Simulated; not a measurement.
# CH3AlOSi: results and run times by method

CH3AlOSi has 7 atoms, and is taken here as neutral and with spin multiplicity 1. A run at the CCSD(T)/def2-TZVPP level (188 basis functions) needed 28 s, on 2 threads of an Arm Neoverse V2.

Neighbour distances include: Al–Si 2.26 Å, Al–O 1.68 Å, Si–C 1.76 Å, Al–C 1.88 Å. Single points, run with an electronic-structure code. Settings: def2-TZVPP (188 functions). Each one ran with 2 threads of an Arm Neoverse V2.

| Method | Energy (hartree) | Correlation energy (hartree) | HOMO–LUMO gap (eV) | Wall time | Notes |
| --- | --- | --- | --- | --- | --- |
| PBE-D4 | −646.69251 | – | – | 1.7 s |  |
| r²SCAN-D4 | −646.99069 | – | – | 3.4 s |  |
| B3LYP-D4 | −647.15250 | – | – | 2.2 s |  |
| PBE0-D4 | −646.74003 | – | 5.46 | 2.3 s |  |
| ωB97M-V | −647.02529 | – | – | 7.5 s |  |
| CCSD(T) | −646.00360 | −0.63950 | – | 28 s | 12 frozen orbitals |

With matching settings and hardware, r²SCAN-D4 took about 2.0 times as long as PBE-D4, ωB97M-V about 4.4 times and CCSD(T) about 16 times.

The CCSD(T) run was launched with `dft run in.yaml --threads 2 --pin off --events-out ev --progress --plain --max-ram 4352MiB`.

Each time is the wall time of a single run on a host shared with other jobs, which makes it rough. The times of the program are those of a development build of December 2026. Unless noted, its times include a search for a lower state from other starts. Results belong to these settings; their convergence is not shown here.
